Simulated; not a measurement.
# Li6N2: results and run times by method

Li6N2 has 8 atoms, and is taken here as neutral and with spin multiplicity 1. A run at the CCSD(T)/def2-TZVPP level (176 basis functions) took 42 s, on 4 threads of an Arm Neoverse V2, building on an earlier run. Every run below took under a minute.

Neighbour distances: N–N 1.42 Å, Li–N 1.70 to 1.90 Å, Li–Li 2.61 to 3.15 Å. Single points, run with an electronic-structure code. Settings: no search from other starts; started from an earlier run. Each run used 4 threads of an Arm Neoverse V2.

| Method | Basis | Energy (hartree) | Correlation energy (hartree) | HOMO–LUMO gap (eV) | Dipole (D) | Wall time | Notes |
| --- | --- | --- | --- | --- | --- | --- | --- |
| PBE-D4 | def2-TZVP (146 functions) | −154.45715 | – | 0.56 | – | 1.1 s |  |
| revPBE-D4 | def2-TZVP (146 functions) | −154.67944 | – | 0.53 | – | 1.1 s |  |
| r²SCAN-D4 | def2-TZVP (146 functions) | −154.61672 | – | 0.81 | 6.12 | 3.1 s | also forces |
| HF | def2-TZVP (146 functions) | −153.61915 | – | 4.32 | – | 0.50 s |  |
| LC-ωPBE | def2-TZVP (146 functions) | −154.52565 | – | 4.71 | – | 1.6 s |  |
| PBE0-D4 | def2-TZVP (146 functions) | −154.46405 | – | 1.81 | – | 1.2 s |  |
| r²SCAN0-D4 | def2-TZVP (146 functions) | −154.58530 | – | 1.97 | – | 3.0 s |  |
| B2PLYP | def2-TZVP (146 functions) | −154.58672 | – | – | – | 2.2 s | 2 frozen orbitals |
| MP2 | def2-TZVP (146 functions) | −154.32927 | −0.71012 | – | – | 0.95 s | 2 frozen orbitals |
| RPA@PBE | def2-TZVP (146 functions) | −154.76237 | −1.18591 | – | – | 2.6 s | 2 frozen orbitals |
| CCSD(T) | def2-TZVPP (176 functions) | −154.39405 | −0.77324 | – | – | 42 s | 2 frozen orbitals |

No ratio to PBE-D4/def2-TZVP is drawn for the higher levels, because of different settings or a start from an earlier run.

The CCSD(T)/def2-TZVPP run was launched with `dft run in.yaml --threads 4 --pin off --events-out ev --progress --plain --max-ram 3916MiB`.

Times are wall-clock times, each measured once on a host shared with other jobs, which makes it rough. The times of the program are those of a development build of December 2026. Results belong to these settings; their convergence is not shown here.
